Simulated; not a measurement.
C4H7NSi at 4 levels of theory: results, times and hardware

C4H7NSi (SMILES [SiH3]n1cccc1) has 13 atoms, and is taken here as neutral and with spin multiplicity 1. A run at the CCSD(T)/def2-SVP level (123 basis functions) finished in 11 s, on 2 threads of an Intel Xeon 6975P-C (Granite Rapids). Every run below took under a minute.

Neighbour distances include: Si–N 1.78 Å, C–N 1.39 Å, C–C 1.39 to 1.43 Å, Si–H 1.50 Å. Single points, computed with an electronic-structure code. Hardware for each run: 2 threads of an Intel Xeon 6975P-C (Granite Rapids).

Method   Basis                       Energy (hartree)  Correlation energy (hartree)  HOMO–LUMO gap (eV)  Dipole (D)  Wall time  Notes
PBE0     def2-SVPD (180 functions)   −500.27481        –                             6.35                1.35        5.1 s      also forces
MP2      def2-TZVPP (295 functions)  −499.98493        −0.97141                      –                   –           11 s       10 frozen orbitals
CCSD(T)  def2-SVP (123 functions)    −499.55625        −0.87651                      –                   –           11 s       10 frozen orbitals

No ratio to PBE0/def2-SVPD is drawn for MP2/def2-TZVPP or CCSD(T)/def2-SVP, since the runs differ in settings.

Another geometry was used too. Neighbour distances include: Si–N 1.75 Å, C–N 1.37 Å, C–C 1.36 to 1.42 Å, Si–H 1.46 to 1.47 Å. Single point, computed with an electronic-structure code. Settings: def2-SVP (123 functions); no search from other starts. r²SCAN-D4 took 2.3 s on 2 threads of an Intel Xeon 6975P-C (Granite Rapids). Result: energy −500.48189 hartree, HOMO–LUMO gap 5.25 eV.

The CCSD(T)/def2-SVP run was launched with:
    dft run input.yaml --threads 2 --pin off --max-ram 5220MiB --events-out events.jsonl --progress --plain --runs-dir runs

Times are wall-clock times, each measured once on a host shared with other jobs, which makes it rough. The program was a development build of December 2026, and later builds may differ in speed. Unless noted, its times include a search for a lower state from other starts. The results hold for the settings shown, and need not be converged.
